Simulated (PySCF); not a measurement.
# C6H14P at 2 levels of theory: results, times and hardware

C6H14P (SMILES CCC1[PH2+]C1CC) has 21 atoms, and is taken here with a charge of +1 and with spin multiplicity 1. A TDDFT calculation at the PBE0/def2-SVPD level (256 basis functions) took 45 s in PySCF, on 1 thread of an Intel Xeon at 2.6 GHz.

Neighbour distances: C–P 1.95 to 2.18 Å, C–C 1.42 to 1.53 Å, P–H 1.39 Å, C–H 1.09 to 1.10 Å. TDDFT calculations with polarisability, run with PySCF 2.14.0 (with in-house routines). Settings: density fitting. Hardware for each run: 1 thread of an Intel Xeon at 2.6 GHz.

| Method | Basis | Lowest singlet excitation (eV) | HOMO–LUMO gap (eV) | Wall time | Notes |
| --- | --- | --- | --- | --- | --- |
| PBE | def2-SVP (172 functions) | 4.85 | 4.39 | 41 s | 6 singlets and 2 triplets; also fields on a grid |
| PBE0 | def2-SVPD (256 functions) | 5.79 | 6.36 | 45 s | 6 singlets and 2 triplets |

No cost ratio is given, since the runs differ in settings.

Each time is the wall time of a single run on a host shared with other jobs, which makes it rough. Results belong to these settings; their convergence is not shown here.
